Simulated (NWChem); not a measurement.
# How long does B3LYP take for C2H2BrO?

C2H2BrO (SMILES [O-]C=CBr) has 6 atoms, and is taken here with a charge of −1 and with spin multiplicity 1. A run at the B3LYP/6-31G* level finished in 39 s in NWChem, on 1 thread of an Intel Xeon Platinum 8488C (Sapphire Rapids).

Neighbour distances: C–Br 1.92 Å, C–O 1.25 Å, C–C 1.35 Å, C–H 1.08 to 1.12 Å. Single points with forces, computed with NWChem 7.3.0. Hardware for each run: 1 thread of an Intel Xeon Platinum 8488C (Sapphire Rapids).
- HF (3-21G, 53 functions): 4.2 s; energy −2710.91615 hartree
- B3LYP (6-31G*; Cartesian functions): 39 s; energy −2726.51331 hartree

No ratio is drawn from the two times, since the runs differ in settings.

The B3LYP/6-31G* run was launched with `nwchem mymol.nw > mymol.out`.

Times are wall-clock times, each measured once on a shared host, where other jobs can slow it. Results belong to these settings; their convergence is not shown here.
